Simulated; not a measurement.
# Timings for CsZn15S16: PBE and r²SCAN

The system is a supercell of composition CsZn15S16 with a charge of −1 per cell. A run at the r²SCAN level (32 atoms, 3×3×2 k mesh) finished in 4.0 min, on 1 thread of an Arm Neoverse V2.

Starting cell: 32 atoms, edges of 7.645, 7.645 and 12.520 Å, angles of 90°, 90° and 120°, 19.81 Å³ per atom. Relaxation of the atoms, computed with an electronic-structure code. Further output: populations and field gradients. Settings: plane waves to 420 eV with PAW; a 3×3×2 k mesh; no spin polarisation. PBE took 10 min on 1 thread of an Arm Neoverse V2. Result: gap 1.34 eV.

Cell: 32 atoms, edges of 7.645, 7.645 and 12.520 Å, angles of 90°, 90° and 120°, 19.81 Å³ per atom. Its atoms' positions may differ from those above. Single point with forces, stress, populations and field gradients, run with an electronic-structure code. Settings: plane waves to 500 eV with PAW; a 3×3×2 k mesh; no spin polarisation. r²SCAN took 4.0 min on 1 thread of an Arm Neoverse V2. Result: gap 1.83 eV, largest force 0.164 eV/Å.

The r²SCAN run was launched with `dft run input.yaml --threads 1 --pin off --max-ram 3072MiB --backend cpu --events-out ev --progress --plain --runs-dir out`.

Each time is the wall time of a single run on a host shared with other jobs, which makes it rough. The program was a development build of December 2026, and later builds may differ in speed. Gaps lie between the cell's highest filled and lowest empty level on the k mesh. The results hold for the settings shown, and need not be converged.
